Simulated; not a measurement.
How long does PBE0 take for Ga6As6H18?

Ga6As6H18 has 30 atoms, and is taken here with a charge of +1 and with spin multiplicity 2. A run at the PBE0-D4/def2-TZVP level (684 basis functions) needed 43 s, on one NVIDIA H100 GPU and 2 threads of an AMD EPYC 7R13 (Zen 3). Every run below took under a minute.

Neighbour distances: Ga–As 2.45 to 2.52 Å, As–H 1.52 to 1.53 Å, Ga–H 1.58 to 1.59 Å. Single points, computed with an electronic-structure code. Settings: def2-TZVP (684 functions); unrestricted; no search from other starts; density fitting. Hardware for each run: one NVIDIA H100 GPU and 2 threads of an AMD EPYC 7R13 (Zen 3).

Method   Energy (hartree)  Wall time  Notes
PBE-D4   −24971.43108      30 s       started from an earlier run
HF       −24955.09483      21 s       started from an earlier run
PBE0-D4  −24972.06770      43 s

No ratio to PBE-D4 is drawn for PBE0-D4, since the runs differ in settings.

The PBE0-D4 run was launched with:
    dft run in.yaml --threads 2 --pin off --events-out ev --progress --plain --max-ram 32768MiB --backend cuda --devices 0, --max-vram 18GiB

Times are wall-clock times, each measured once on a host shared with other jobs, which makes it rough. Other jobs may have used the GPU too. The program was a development build of December 2026, and later builds may differ in speed. Results belong to these settings; their convergence is not shown here.
